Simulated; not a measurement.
What PBE and CCSDT(Q) cost for NS

NS has 2 atoms, and is taken here with a charge of +1 and with spin multiplicity 3, which need not be its ground state. A run at the CCSDT(Q)/cc-pVDZ level (32 basis functions) finished in 8.0 s, on 1 thread of an Arm Neoverse V2. Every run below took under five minutes.

Neighbour distances: N–S 1.59 Å. The geometry need not be a minimum. Single points, computed with an electronic-structure code.

Method          Basis                      Energy (hartree)  Correlation energy (hartree)  Wall time  Hardware                         Notes
PBE             cc-pVTZ (64 functions)     −452.20949        –                             19 s       1 thread, AMD EPYC               unrestricted
r²SCAN          cc-pVTZ (64 functions)     −452.38242        –                             27 s       1 thread, AMD EPYC               unrestricted
HF              cc-pVTZ (64 functions)     −451.55412        –                             11 s       1 thread, AMD EPYC               unrestricted
B3LYP           cc-pVTZ (64 functions)     −452.45228        –                             4.3 s      1 thread, AMD EPYC               unrestricted
PBE0            cc-pVTZ (64 functions)     −452.23337        –                             13 s       1 thread, AMD EPYC               unrestricted
ωB97M-V         cc-pVTZ (64 functions)     −452.39907        –                             29 s       1 thread, AMD EPYC               unrestricted
B2PLYP          cc-pVTZ (64 functions)     −452.27077        –                             15 s       1 thread, AMD EPYC               6 frozen orbitals; unrestricted
MP2             6-31G (22 functions)       −451.52664        −0.13776                      0.42 s     1 thread, Arm Neoverse V1        6 frozen orbitals; restricted open-shell; density fitting; also forces
RPA@PBE         cc-pVTZ (64 functions)     −452.02308        −0.51129                      23 s       1 thread, AMD EPYC               6 frozen orbitals; unrestricted
SC-NEVPT2(4,4)  6-31G (22 functions)       −451.55390        –                             0.60 s     1 thread, Arm Neoverse V1        frozen core; restricted open-shell
CCSD(T)         cc-pVTZ-DK (64 functions)  −452.95482        −0.37491                      3.9 s      1 thread, Arm Neoverse V1        6 frozen orbitals; restricted open-shell; no search from other starts
full CI         6-31G (22 functions)       −451.57375        –                             2.3 min    1 thread, Intel Xeon at 2.5 GHz  6 frozen orbitals; restricted open-shell

No ratio to PBE/cc-pVTZ is drawn for the higher levels, because of different hardware or settings or searches for a lower state. ⟨S²⟩ of the unrestricted determinant reaches 2.60, against 2.00 for a pure spin state. The T1 diagnostic reaches 0.077, so coupled cluster is less dependable here than usual.

Another geometry was used too. Neighbour distances: N–S 1.42 Å. Single points, run with an electronic-structure code. Settings: cc-pVDZ (32 functions); unrestricted. Each one ran with 1 thread of an Arm Neoverse V2.

Method    Energy (hartree)  Correlation energy (hartree)  Wall time  Notes
PBE       −452.14737        –                             2.5 s
CCSDT(Q)  −451.73846        −0.26419                      8.0 s      6 frozen orbitals

No ratio is drawn from the two times, because of searches for a lower state. Some correlated runs don't start from the lowest Hartree–Fock determinant. ⟨S²⟩ of the unrestricted determinant reaches 2.41, against 2.00 for a pure spin state. The T1 diagnostic reaches 0.078, so coupled cluster is less dependable here than usual.

The CCSDT(Q)/cc-pVDZ run was launched with:
    dft run in.yaml --threads 1 --pin off --events-out ev --progress --plain --max-ram 2393MiB

Times are wall-clock times, each measured once on a shared host, where other jobs can slow it. The program was a development build of December 2026, and later builds may differ in speed. Unless noted, its times include a search for a lower state from other starts. Results belong to these settings; their convergence is not shown here.
